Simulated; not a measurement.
# K2I: results and run times by method

K2I has 3 atoms, and is taken here with a charge of −1 and with spin multiplicity 3, which need not be its ground state. A run at the PBE0-D4/def2-TZVPD level (131 basis functions) needed 5.5 s, on 4 threads of an Arm Neoverse V1. Every run below took under ten seconds.

Neighbour distances: K–I 3.29 Å, K–K 4.08 Å. Single points, computed with an electronic-structure code. Settings: def2-TZVPD (131 functions); unrestricted; no search from other starts; core potential. Hardware for each run: 4 threads of an Arm Neoverse V1.
- PBE-D4 (started from an earlier run): 2.8 s; energy −1497.22385 hartree
- r²SCAN-D4 (started from an earlier run): 8.0 s; energy −1497.71526 hartree
- PBE0-D4: 5.5 s; energy −1497.34813 hartree

No ratio to PBE-D4 is drawn for r²SCAN-D4 or PBE0-D4, because of different settings or a start from an earlier run. The highest filled level lies above zero in at least one run, where the extra charge is then held only by the finite basis.

The PBE0-D4 run was launched with `dft run in.yaml --threads 4 --pin off --events-out ev --progress --plain --max-ram 3916MiB`.

Times are wall-clock times, each measured once on a host shared with other jobs, which makes it rough. The times of the program are those of a development build of December 2026. The results hold for the settings shown, and need not be converged.
